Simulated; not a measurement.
# The cost of calculations on TaH3O2Cl2F2

TaH3O2Cl2F2 has 10 atoms, and is taken here as neutral and with spin multiplicity 1. A geometry optimisation at the B3LYP/def2-SVP level (139 basis functions) needed 37 s, on 4 threads of an Arm Neoverse V1. Every run below took under a minute.

Neighbour distances at the start include: Ta–Cl 2.35 to 2.39 Å, Ta–F 1.87 Å, Ta–O 1.87 to 1.98 Å, F–H 0.93 Å. No bond of normal length joins TaH2O2Cl2F and HF, which come within 2.20 Å. Geometry optimisation, run with an electronic-structure code. Settings: def2-SVP (139 functions); core potential. B3LYP took 37 s on 4 threads of an Arm Neoverse V1. Result: energy −1329.15032 hartree, dipole 2.29 D.

Neighbour distances at the start include: Ta–Cl 2.35 to 2.45 Å, Ta–F 1.90 Å, Ta–O 1.88 to 1.89 Å, F–H 0.94 Å. No bond of normal length joins TaH2O2Cl2F and HF, which come within 2.57 Å. Geometry optimisation, computed with an electronic-structure code. Settings: def2-SVP (139 functions); core potential. PBE took 42 s on 4 threads of an Arm Neoverse V1. Result: energy −1328.43300 hartree, dipole 2.03 D.

The B3LYP run was launched with `dft run input.yaml --threads 4 --pin off --max-ram 5120MiB --backend cpu --events-out ev --progress --plain --runs-dir out`.

Each time is the wall time of a single run on a host shared with other jobs, which makes it rough. The times of the program are those of a development build of December 2026. Unless noted, its times include a search for a lower state from other starts. The results hold for the settings shown, and need not be converged.
